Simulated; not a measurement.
ZnB2H4O at 2 levels of theory: results, times and hardware

ZnB2H4O (SMILES BO[BH][ZnH]) has 8 atoms, and is taken here as neutral and with spin multiplicity 1. A geometry optimisation at the PBE0/def2-SVPD level (129 basis functions) took 1.8 min, on 2 threads of an Arm Neoverse V1.

Neighbour distances at the start: Zn–B 2.28 Å, B–O 1.41 to 1.45 Å, Zn–H 1.19 Å, B–H 1.21 to 1.23 Å. Geometry optimisation, run with an electronic-structure code. Settings: def2-SVPD (129 functions). PBE0 took 1.8 min on 2 threads of an Arm Neoverse V1. Result: energy −1905.99492 hartree, dipole 0.78 D.

Neighbour distances at the start: Zn–B 2.08 Å, B–O 1.34 to 1.35 Å, Zn–H 1.57 Å, B–H 1.22 to 1.23 Å. Geometry optimisation, computed with an electronic-structure code. Settings: def2-SVP (93 functions). PBE-D4 took 10 s on 1 thread of an Arm Neoverse V1. Result: energy −1905.94986 hartree, dipole 0.29 D.

The PBE0/def2-SVPD run was launched with:
    dft run input.yaml --threads 2 --pin off --max-ram 3072MiB --backend cpu --events-out ev --progress --plain --runs-dir out

Each time is the wall time of a single run on a shared host, where other jobs can slow it. The times of the program are those of a development build of December 2026. Unless noted, its times include a search for a lower state from other starts. The results hold for the settings shown, and need not be converged.
